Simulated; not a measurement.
# The cost of calculations on C2H4Cl2

C2H4Cl2 has 8 atoms, and is taken here as neutral and with spin multiplicity 1. A run at the CCSD(T)/def2-TZVPP level (202 basis functions) took 20 s, on 4 threads of a virtual AMD Turin. Every run below took under a minute.

Neighbour distances: C–Cl 1.78 Å, C–C 1.50 Å, C–H 1.09 Å. The geometry need not be a minimum. Single points, run with an electronic-structure code. Each one ran with 4 threads of a virtual AMD Turin.

| Method | Basis | Energy (hartree) | Correlation energy (hartree) | HOMO–LUMO gap (eV) | Wall time | Notes |
| --- | --- | --- | --- | --- | --- | --- |
| BLYP-D4 | def2-TZVPP (202 functions) | −999.04229 | – | – | 1.1 s |  |
| PBE-D4 | def2-TZVPP (202 functions) | −998.60212 | – | – | 1.2 s |  |
| B97M-V | def2-TZVPP (202 functions) | −998.84262 | – | – | 2.9 s |  |
| r²SCAN-D4 | def2-TZVPP (202 functions) | −998.97161 | – | – | 1.7 s |  |
| HF | STO-3G (32 functions) | −986.29600 | – | – | 0.15 s |  |
| B3LYP-D4 | def2-TZVPP (202 functions) | −999.12300 | – | – | 1.2 s |  |
| PBE0-D4 | def2-TZVPP (202 functions) | −998.68715 | – | 8.72 | 1.4 s |  |
| ωB97M-V | def2-TZVPP (202 functions) | −998.99142 | – | – | 3.9 s |  |
| B2PLYP | def2-TZVPP (202 functions) | −998.74453 | – | – | 2.6 s | 12 frozen orbitals |
| MP2 | def2-QZVPP (374 functions) | −997.93857 | −0.79217 | – | 7.0 s | 12 frozen orbitals |
| RPA@PBE | def2-TZVPP (202 functions) | −998.28014 | −1.20679 | – | 1.8 s | 12 frozen orbitals |
| CCSD(T) | def2-TZVPP (202 functions) | −997.92961 | −0.81243 | – | 20 s | 12 frozen orbitals |

At the same numerical settings on the same kind of machine, B2PLYP/def2-TZVPP took about 2.2 times as long as PBE-D4/def2-TZVPP, RPA@PBE/def2-TZVPP about 1.5 times and CCSD(T)/def2-TZVPP about 16 times. No ratio to PBE-D4/def2-TZVPP is drawn for MP2/def2-QZVPP, since the runs differ in settings.

The CCSD(T)/def2-TZVPP run was launched with `dft run in.yaml --threads 4 --pin off --events-out ev --progress --plain --max-ram 9574MiB`.

Times are wall-clock times, each measured once on a host shared with other jobs, which makes it rough. The program was a development build of December 2026, and later builds may differ in speed. Unless noted, its times include a search for a lower state from other starts. The results hold for the settings shown, and need not be converged.
